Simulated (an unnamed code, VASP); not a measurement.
# Timings for O: r²SCAN

The system is a crystal of composition O. A relaxation of cell and atoms at the r²SCAN level (3 atoms, 6×6×8 k mesh) took 12 s in the unnamed code, on 1 thread of an Intel Xeon Platinum 8488C (Sapphire Rapids).

Starting cell: 3 atoms, space group P3_221, edges of 3.834, 3.834 and 3.043 Å, angles of 90°, 90° and 120°, 12.91 Å³ per atom. Relaxation of cell and atoms, run with the unnamed code. Settings: plane waves to 500 eV with PAW; a 6×6×8 k mesh; no spin polarisation. r²SCAN took 12 s on 1 thread of an Intel Xeon Platinum 8488C (Sapphire Rapids). Result: relaxed volume 13.31 Å³/atom, gap 4.66 eV.

Another cell: 3 atoms, space group P3_221, edges of 4.219, 4.219 and 3.053 Å, angles of 90°, 90° and 120°, 15.69 Å³ per atom. Single point with forces and stress, run with VASP 6.6.1. Settings: plane waves to 520 eV with PAW (O); a 6×6×8 k mesh; no spin polarisation; PBEsol. Result: gap 4.04 eV, pressure 1.2 GPa, largest force 0.312 eV/Å.

The r²SCAN run was launched with `dft run input.yaml --threads 1 --pin off --max-ram 2560MiB --backend cpu --events-out ev --progress --plain --runs-dir out`.

Times are wall-clock times, each measured once on a shared host, where other jobs can slow it. The times of the unnamed code are those of a development build of December 2026. Gaps are read on the k mesh, which can miss the band edges. Results belong to these settings; their convergence is not shown here.
